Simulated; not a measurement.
How long does r²SCAN take for TlSbF4?

The system is a periodic cell of composition TlSbF4. A relaxation of cell and atoms at the r²SCAN+rVV10 level (6 atoms, 6×6×6 k mesh) took 2.0 min, on 2 threads of an Arm Neoverse V1.

Starting cell: 6 atoms, edges of 7.651, 7.651 and 7.659 Å, angles of 149.1°, 149.1° and 30.9°, 17.45 Å³ per atom. Relaxation of cell and atoms, computed with an electronic-structure code. Further output: fields on a grid. Settings: plane waves to 500 eV with PAW; a 6×6×6 k mesh; no spin polarisation. r²SCAN+rVV10 took 2.0 min on 2 threads of an Arm Neoverse V1. Result: relaxed volume 17.19 Å³/atom, gap 3.79 eV.

Starting cell: 6 atoms, space group P1, edges of 7.682, 7.691 and 7.637 Å, angles of 148.3°, 149.1° and 31°, 17.91 Å³ per atom. Relaxation of cell and atoms, run with an electronic-structure code. Further output: fields on a grid. Settings: plane waves to 420 eV with PAW; a 6×6×6 k mesh; no spin polarisation. PBEsol took 16 min on 2 threads of an Arm Neoverse V1. Result: relaxed volume 19.46 Å³/atom, gap 4.02 eV.

The r²SCAN+rVV10 run was launched with:
    dft run input.yaml --threads 2 --pin off --max-ram 2211MiB --backend cpu --events-out ev --progress --plain --runs-dir out

Each time is the wall time of a single run on a host shared with other jobs, which makes it rough. The program was a development build of December 2026, and later builds may differ in speed. Gaps are read on the k mesh, which can miss the band edges. Results belong to these settings; their convergence is not shown here.
